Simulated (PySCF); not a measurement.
# How long does PBE0 take for C5H8N2S?

C5H8N2S (SMILES CCCc1cnsn1) has 16 atoms, and is taken here as neutral and with spin multiplicity 1. An NMR calculation at the PBE0/pcSseg-1 level (183 basis functions) needed 28 s in PySCF, on 1 thread of an Arm Neoverse V1. Every run below took under a minute.

Neighbour distances: N–S 1.62 Å, C–N 1.31 to 1.32 Å, C–C 1.42 to 1.54 Å, C–H 1.07 to 1.09 Å. NMR calculations with field gradients, run with PySCF 2.14.0 (with in-house routines). Settings: density fitting. Each one ran with 1 thread of an Arm Neoverse V1.
- KT3 (3-21G, 92 functions; also a triplet excitation): 30 s; mean C shielding 141.3 ppm, mean H shielding 30.56 ppm, HOMO–LUMO gap 4.52 eV
- CAM-B3LYP (pcSseg-1, 183 functions): 40 s; mean C shielding 103.7 ppm, mean H shielding 29.19 ppm, HOMO–LUMO gap 8.69 eV
- PBE0 (pcSseg-1, 183 functions): 28 s; mean C shielding 107.1 ppm, mean H shielding 29.11 ppm, HOMO–LUMO gap 6.34 eV

No ratio to KT3/3-21G is drawn for CAM-B3LYP/pcSseg-1 or PBE0/pcSseg-1, since the runs differ in settings.

Times are wall-clock times, each measured once on a shared host, where other jobs can slow it. The results hold for the settings shown, and need not be converged.
